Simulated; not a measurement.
# How long does r²SCAN take for MgSi2H4ClF?

MgSi2H4ClF has 9 atoms, and is taken here as neutral and with spin multiplicity 1. A run at the r²SCAN-D4/def2-SVP level (106 basis functions) needed 1.9 s, on 2 threads of an Intel Xeon at 2.7 GHz. Every run below took under ten seconds.

Neighbour distances include: Si–Cl 2.15 Å, Mg–Cl 3.03 Å, Si–Si 2.32 Å, Mg–Si 2.52 Å. No bond of normal length joins MgSi2H2ClF, H and H, which come within 0.81 Å. Single points, run with an electronic-structure code. Hardware for each run: 2 threads of an Intel Xeon at 2.7 GHz.
- r²SCAN-D4 (def2-SVP, 106 functions; no search from other starts): 1.9 s; energy −1340.87208 hartree
- HF (STO-3G, 45 functions): 0.27 s; energy −1323.17595 hartree

No cost ratio is given, since the runs differ in settings.

The r²SCAN-D4/def2-SVP run was launched with `dft run input.yaml --threads 2 --pin off --max-ram 4350MiB --events-out events.jsonl --progress --plain --runs-dir runs`.

Each time is the wall time of a single run on a host shared with other jobs, which makes it rough. The program was a development build of December 2026, and later builds may differ in speed. Unless noted, its times include a search for a lower state from other starts. Results belong to these settings; their convergence is not shown here.
